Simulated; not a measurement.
# How long does HSE06 take for ZnB32As32?

The system is a supercell of composition ZnB32As32 with a charge of +1 per cell. A run at the HSE06 level (65 atoms, 1×1×1 shifted k mesh) took 53 s, on one NVIDIA GB300 GPU and 8 threads of an Arm Neoverse V2. Every run below took under a minute.

Cell: 65 atoms, edges of 9.536 Å, angles of 90°, 13.34 Å³ per atom. Single point with forces, populations and analysis of states, computed with an electronic-structure code. Settings: plane waves to 420 eV with PAW; a 1×1×1 shifted k mesh; spin-polarised; symmetry off. HSE06 took 53 s on one NVIDIA GB300 GPU and 8 threads of an Arm Neoverse V2. Result: largest force 0.076 eV/Å.

At one k point in this cell, the results of HSE06 may be off.

Starting cell: 65 atoms, edges of 9.536 Å, angles of 90°, 13.34 Å³ per atom. Its atoms' positions may differ from those above. Relaxation of the atoms, run with an electronic-structure code. Further output: populations. Settings: plane waves to 420 eV with PAW; a 1×1×1 shifted k mesh; spin-polarised; symmetry off. PBEsol took 13 s on one NVIDIA GB300 GPU and 8 threads of an Arm Neoverse V2. Result: gap 0.14 eV, net moment 1.00 μB.

The HSE06 run was launched with `dft run in.yaml --threads 8 --pin off --max-ram 118750MiB --runs-dir r --events-out ev --progress --plain --backend cuda --devices 0,`.

Times are wall-clock times, each measured once on a host shared with other jobs, which makes it rough. Other jobs may have used the GPU too. The times of the program are those of a development build of December 2026. With spin, its times can include a search for a lower state. Gaps lie between the cell's highest filled and lowest empty level on the k mesh. Results belong to these settings; their convergence is not shown here.
